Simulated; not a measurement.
C2H8MgO at 12 levels of theory: results, times and hardware

C2H8MgO has 12 atoms, and is taken here as neutral and with spin multiplicity 1. A run at the CCSD(T)/def2-TZVPP level (237 basis functions) finished in 74 s, on 4 threads of an Intel Xeon Platinum 8375C (Ice Lake). Every run below took under five minutes.

Neighbour distances: Mg–O 2.12 Å, Mg–C 2.11 Å, O–H 0.96 Å, C–H 1.10 Å. The geometry need not be a minimum. Single points, run with an electronic-structure code. Each run used 4 threads of an Intel Xeon Platinum 8375C (Ice Lake).

Method     Basis                       Energy (hartree)  Correlation energy (hartree)  HOMO–LUMO gap (eV)  Wall time  Notes
BLYP-D4    def2-TZVPP (237 functions)  −356.35000        –                             –                   1.4 s
PBE-D4     def2-TZVPP (237 functions)  −356.07608        –                             –                   1.3 s
B97M-V     def2-TZVPP (237 functions)  −356.33426        –                             –                   4.7 s
r²SCAN-D4  def2-TZVPP (237 functions)  −356.28338        –                             –                   2.2 s
HF         STO-3G (32 functions)       −350.43353        –                             –                   0.10 s
B3LYP-D4   def2-TZVPP (237 functions)  −356.44401        –                             –                   1.8 s
PBE0-D4    def2-TZVPP (237 functions)  −356.11221        –                             5.30                1.8 s
ωB97M-V    def2-TZVPP (237 functions)  −356.30340        –                             –                   5.0 s
B2PLYP     def2-TZVPP (237 functions)  −356.20423        –                             –                   3.4 s      4 frozen orbitals
MP2        def2-QZVPP (474 functions)  −355.86954        −0.92495                      –                   12 s       4 frozen orbitals
RPA@PBE    def2-TZVPP (237 functions)  −356.25805        −1.36447                      –                   6.0 s      4 frozen orbitals
CCSD(T)    def2-TZVPP (237 functions)  −355.83606        −0.90801                      –                   74 s       4 frozen orbitals

With matching settings and hardware, B2PLYP/def2-TZVPP took about 2.6 times as long as PBE-D4/def2-TZVPP, RPA@PBE/def2-TZVPP about 4.6 times and CCSD(T)/def2-TZVPP about 57 times. No ratio to PBE-D4/def2-TZVPP is drawn for MP2/def2-QZVPP, since the runs differ in settings.

The CCSD(T)/def2-TZVPP run was launched with:
    dft run in.yaml --threads 4 --pin off --events-out ev --progress --plain --max-ram 9574MiB

Times are wall-clock times, each measured once on a host shared with other jobs, which makes it rough. The times of the program are those of a development build of December 2026. Unless noted, its times include a search for a lower state from other starts. Results belong to these settings; their convergence is not shown here.
